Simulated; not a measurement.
# Timings for SiH2SO2: PBE, CCSD(T) and more

SiH2SO2 has 6 atoms, and is taken here as neutral and with spin multiplicity 1. A run at the CCSD(T)/def2-TZVPP level (174 basis functions) needed 37 s, on 2 threads of an Arm Neoverse V1. Every run below took under a minute.

Neighbour distances: Si–S 1.94 Å, Si–O 1.52 to 1.90 Å, O–H 0.97 Å. Single points, run with an electronic-structure code. Settings: def2-TZVPP (174 functions). Each run used 2 threads of an Arm Neoverse V1.
- PBE-D4: 1.9 s; energy −839.02046 hartree
- r²SCAN-D4: 4.1 s; energy −839.36455 hartree
- B3LYP-D4: 2.7 s; energy −839.52969 hartree
- PBE0-D4: 2.4 s; energy −839.06843 hartree, HOMO–LUMO gap 6.07 eV
- ωB97M-V: 7.5 s; energy −839.40760 hartree
- CCSD(T) (12 frozen orbitals): 37 s; energy −838.31361 hartree, correlation energy −0.81730 hartree

On like hardware and at like settings, r²SCAN-D4 took about 2.1 times as long as PBE-D4, ωB97M-V about 4.0 times and CCSD(T) about 19 times.

The CCSD(T) run was launched with `dft run in.yaml --threads 2 --pin off --events-out ev --progress --plain --max-ram 4352MiB`.

Each time is the wall time of a single run on a host shared with other jobs, which makes it rough. The program was a development build of December 2026, and later builds may differ in speed. Unless noted, its times include a search for a lower state from other starts. The results hold for the settings shown, and need not be converged.
